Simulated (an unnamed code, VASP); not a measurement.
# LiLuF4: results and run times by method

The system is a crystal of composition LiLuF4. A relaxation of cell and atoms at the r²SCAN+rVV10 level (6 atoms, 6×6×6 k mesh) took 5.5 min in the unnamed code, on 2 threads of an Intel Xeon at 2.5 GHz (Skylake/Cascade Lake).

Starting cell: 6 atoms, space group Cmmm, edges of 4.729, 3.422 and 4.726 Å, angles of 90°, 87.8° and 90°, 12.74 Å³ per atom. Relaxation of cell and atoms, run with the unnamed code. Settings: plane waves to 500 eV with PAW; a 6×6×6 k mesh; no spin polarisation. r²SCAN+rVV10 took 5.5 min on 2 threads of an Intel Xeon at 2.5 GHz (Skylake/Cascade Lake). Result: relaxed volume 12.44 Å³/atom, gap 6.53 eV.

The cell is the same as at the start above. Single point with forces and stress, run with VASP 6.6.1. Settings: plane waves to 750 eV with PAW (F, Li_sv, Lu); a 4×8×4 k mesh; no spin polarisation; PBEsol. Result: gap 5.81 eV, pressure 0.5 GPa, largest force 0.112 eV/Å.

The r²SCAN+rVV10 run was launched with `dft run input.yaml --threads 2 --pin off --max-ram 2211MiB --backend cpu --events-out ev --progress --plain --runs-dir out`.

Times are wall-clock times, each measured once on a host shared with other jobs, which makes it rough. The unnamed code was a development build of December 2026, and later builds may differ in speed. Gaps are read on the k mesh, which can miss the band edges. Results belong to these settings; their convergence is not shown here.
